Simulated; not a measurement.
# The cost of calculations on C4H11GeP

C4H11GeP (SMILES [PH2][GeH]1[CH2]CC[CH2]1) has 17 atoms, and is taken here as neutral and with spin multiplicity 1. A run at the CCSD(T)/def2-SVP level (161 basis functions) took 12 s, on 4 threads of an Intel Xeon 6975P-C (Granite Rapids). Every run below took under a minute.

Neighbour distances include: Ge–P 2.33 Å, Ge–C 1.98 Å, C–C 1.54 Å, Ge–H 1.54 Å. Single points, run with an electronic-structure code. Each one ran with 4 threads of an Intel Xeon 6975P-C (Granite Rapids).
- MP2 (def2-TZVPP, 368 functions; 18 frozen orbitals): 6.9 s; energy −2575.16706 hartree, correlation energy −1.11207 hartree
- CCSD(T) (def2-SVP, 161 functions; 18 frozen orbitals): 12 s; energy −2574.52903 hartree, correlation energy −1.02589 hartree

No ratio is drawn from the two times, since the runs differ in settings.

Another geometry was used too. Neighbour distances include: Ge–P 2.32 Å, Ge–C 1.99 to 2.00 Å, C–C 1.53 Å, Ge–H 1.53 Å. Single point, run with an electronic-structure code. Settings: def2-SVP (161 functions); no search from other starts. r²SCAN-D4 took 1.2 s on 4 threads of an Intel Xeon 6975P-C (Granite Rapids). Result: energy −2576.79978 hartree.

The CCSD(T)/def2-SVP run was launched with `dft run input.yaml --threads 4 --pin off --max-ram 7830MiB --events-out events.jsonl --progress --plain --runs-dir runs`.

Times are wall-clock times, each measured once on a shared host, where other jobs can slow it. The times of the program are those of a development build of December 2026. Unless noted, its times include a search for a lower state from other starts. The results hold for the settings shown, and need not be converged.
